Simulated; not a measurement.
# How long does HSE06 take for Al32CP31?

The system is a supercell of composition Al32CP31. A run at the HSE06 level (64 atoms, 1×1×1 shifted k mesh) took 23 s, on one NVIDIA GB200 GPU and 8 threads of an Arm Neoverse V2. Every run below took under a minute.

Cell: 64 atoms, edges of 10.940 Å, angles of 90°, 20.46 Å³ per atom. Single point with forces, populations and analysis of states, run with an electronic-structure code. Settings: plane waves to 420 eV with PAW; a 1×1×1 shifted k mesh; spin-polarised; symmetry off. HSE06 took 23 s on one NVIDIA GB200 GPU and 8 threads of an Arm Neoverse V2. Result: largest force 0.121 eV/Å.

At one k point in this cell, the results of HSE06 may be off.

Starting cell: 64 atoms, edges of 10.940 Å, angles of 90°, 20.46 Å³ per atom. Its atoms' positions may differ from those above. Relaxation of the atoms, computed with an electronic-structure code. Further output: populations. Settings: plane waves to 420 eV with PAW; a 1×1×1 shifted k mesh; spin-polarised; symmetry off. PBEsol took 4.3 s on one NVIDIA GB200 GPU and 8 threads of an Arm Neoverse V2. Result: no gap, net moment 0.73 μB.

The HSE06 run was launched with `dft run in.yaml --threads 8 --pin off --max-ram 118750MiB --runs-dir r --events-out ev --progress --plain --backend cuda --devices 0, --max-vram 170GiB`.

Each time is the wall time of a single run on a shared host, where other jobs can slow it. Other jobs may have used the GPU too. The program was a development build of December 2026, and later builds may differ in speed. With spin, its times can include a search for a lower state. The 1×1×1 mesh is coarse, and a denser one would cost more. Results belong to these settings; their convergence is not shown here.
